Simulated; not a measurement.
# In28P26 at 2 levels of theory: results, times and hardware

The system is a supercell of composition In28P26 with a charge of +1 per cell. A run at the HSE06 level (54 atoms, 1×1×1 shifted k mesh) needed 58 s, on one NVIDIA H100 GPU and 4 threads of an AMD EPYC 7R13 (Zen 3), building on an earlier run. Every run below took under a minute.

Cell: 54 atoms, edges of 12.533 Å, angles of 60°, 25.78 Å³ per atom. Single points with forces, computed with an electronic-structure code. Settings: spin-polarised; total moment held. Each one ran with one NVIDIA H100 GPU and 4 threads of an AMD EPYC 7R13 (Zen 3).

| Method | Basis | k mesh | Gap (eV) | Largest force (eV/Å) | Net moment (μB) | Wall time | Notes |
| --- | --- | --- | --- | --- | --- | --- | --- |
| r²SCAN | PAW (an earlier set), 500 eV | 2×2×2 shifted | none | 0.047 | 1.00 | 9.1 s |  |
| HSE06 | PAW (an earlier set), 420 eV | 1×1×1 shifted | – | 0.741 | – | 58 s | started from an earlier run; also populations, field gradients and analysis of states |

No ratio is drawn from the two times, since the runs differ in settings. At one k point in this cell, the results of HSE06 may be off.

Each time is the wall time of a single run on a host shared with other jobs, which makes it rough. Other jobs may have used the GPU too. The times of the program are those of a development build of December 2026. With spin, its times can include a search for a lower state. The results hold for the settings shown, and need not be converged.
